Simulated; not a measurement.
# How long does CCSD(T) take for CH5BClFGe?

CH5BClFGe has 10 atoms, and is taken here as neutral and with spin multiplicity 1. A run at the CCSD(T)/def2-TZVPP level (253 basis functions) needed 3.3 min, on 4 threads of an Arm Neoverse V2. Every run below took under five minutes.

Neighbour distances include: Ge–Cl 2.39 Å, Ge–F 1.74 Å, Ge–C 1.93 Å, B–Ge 2.03 Å. Single points, computed with an electronic-structure code. Hardware for each run: 4 threads of an Arm Neoverse V2.

| Method | Basis | Energy (hartree) | Correlation energy (hartree) | HOMO–LUMO gap (eV) | Dipole (D) | Wall time | Notes |
| --- | --- | --- | --- | --- | --- | --- | --- |
| PBE-D4 | def2-TZVPP (253 functions) | −2702.46957 | – | 4.62 | 2.94 | 2.4 s | also forces |
| r²SCAN-D4 | def2-TZVPP (253 functions) | −2703.04053 | – | 5.06 | 3.01 | 4.8 s | also forces |
| B3LYP-D4 | def2-TZVPP (253 functions) | −2703.24143 | – | 6.13 | 3.04 | 4.7 s | also forces |
| PBE0-D4 | def2-TZVPP (253 functions) | −2702.57150 | – | 6.56 | – | 3.2 s |  |
| ωB97X-V | def2-TZVPP (253 functions) | −2702.84957 | – | 10.80 | – | 8.0 s |  |
| B2PLYP | def2-TZVPP (253 functions) | −2702.54145 | – | – | – | 5.5 s | 17 frozen orbitals |
| MP2 | def2-QZVPP (480 functions) | −2701.27738 | −1.31137 | – | – | 22 s | 17 frozen orbitals |
| CCSD(T) | def2-TZVPP (253 functions) | −2700.96524 | −1.06172 | – | – | 3.3 min | 17 frozen orbitals |

With matching settings and hardware, r²SCAN-D4/def2-TZVPP took about 2.0 times as long as PBE-D4/def2-TZVPP, and B3LYP-D4/def2-TZVPP about 1.9 times. No ratio to PBE-D4/def2-TZVPP is drawn for the other higher levels, since the runs differ in settings.

The CCSD(T)/def2-TZVPP run was launched with `dft run in.yaml --threads 4 --pin off --events-out ev --progress --plain --max-ram 10444MiB`.

Each time is the wall time of a single run on a host shared with other jobs, which makes it rough. The program was a development build of December 2026, and later builds may differ in speed. Unless noted, its times include a search for a lower state from other starts. Results belong to these settings; their convergence is not shown here.
